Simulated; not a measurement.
# Timings for InH2SeF: LDA, CCSD(T) and more

InH2SeF (SMILES [F][InH][SeH]) has 5 atoms, and is taken here as neutral and with spin multiplicity 1. A run at the CCSD(T)/def2-QZVPP level (288 basis functions) finished in 13 s, on one NVIDIA H100 GPU and 2 threads of an AMD EPYC 7R13 (Zen 3). Every run below took under a minute.

Neighbour distances: In–Se 2.48 Å, In–F 1.95 Å, In–H 1.70 Å, Se–H 1.47 Å. Single points, run with an electronic-structure code. Settings: core potential.

| Method | Basis | Energy (hartree) | Correlation energy (hartree) | HOMO–LUMO gap (eV) | Dipole (D) | Wall time | Hardware | Notes |
| --- | --- | --- | --- | --- | --- | --- | --- | --- |
| LDA | def2-TZVPP (157 functions) | −2688.45322 | – | 4.00 | – | 2.6 s | 2 threads, AMD EPYC 7R13 (Zen 3) |  |
| revPBE-D4 | def2-TZVPP (157 functions) | −2692.66645 | – | 4.14 | – | 2.0 s | 2 threads, AMD EPYC 7R13 (Zen 3) |  |
| B97M-V | def2-TZVPP (157 functions) | −2692.36962 | – | 4.46 | – | 11 s | 2 threads, AMD EPYC 7R13 (Zen 3) |  |
| r²SCAN-D4 | def2-TZVPP (157 functions) | −2692.86188 | – | 4.63 | 2.11 | 4.6 s | 2 threads, AMD EPYC 7R13 (Zen 3) | also forces |
| CAM-B3LYP-D4 | def2-TZVPP (157 functions) | −2692.92390 | – | 7.99 | – | 5.5 s | 2 threads, AMD EPYC 7R13 (Zen 3) |  |
| HSE06-D4 | def2-TZVPP (157 functions) | −2692.46016 | – | 5.19 | – | 3.7 s | 2 threads, AMD EPYC 7R13 (Zen 3) |  |
| PBE0-D4 | def2-TZVPP (157 functions) | −2692.46274 | – | 5.94 | – | 3.7 s | 2 threads, AMD EPYC 7R13 (Zen 3) |  |
| B2PLYP | def2-TZVPP (157 functions) | −2692.19464 | – | – | – | 7.0 s | 2 threads, AMD EPYC 7R13 (Zen 3) | 14 frozen orbitals |
| RPA@PBE | def2-TZVPP (157 functions) | −2690.91000 | −1.20315 | – | – | 11 s | 2 threads, AMD EPYC 7R13 (Zen 3) | 14 frozen orbitals |
| CCSD(T) | def2-SVP (82 functions) | −2689.86956 | −0.54003 | – | – | 4.9 s | 2 threads, AMD EPYC 7R13 (Zen 3) | 14 frozen orbitals |
| CCSD(T) | def2-QZVPP (288 functions) | −2691.14203 | −1.32166 | – | – | 13 s | 1 × NVIDIA H100 + 2 threads, AMD EPYC 7R13 (Zen 3) | 14 frozen orbitals |

No ratio to LDA/def2-TZVPP is drawn for the higher levels, because of different hardware or settings or possibly different loads on the hosts. A busy host probably lengthened the runs of LDA/def2-TZVPP and RPA@PBE/def2-TZVPP.

The CCSD(T)/def2-QZVPP run was launched with `dft run in.yaml --threads 2 --pin off --events-out ev --progress --plain --max-ram 32768MiB --backend cuda --devices 0, --max-vram 18GiB`.

Each time is the wall time of a single run on a host shared with other jobs, which makes it rough. Other jobs may have used the GPU too. The times of the program are those of a development build of December 2026. Unless noted, its times include a search for a lower state from other starts. Results belong to these settings; their convergence is not shown here.
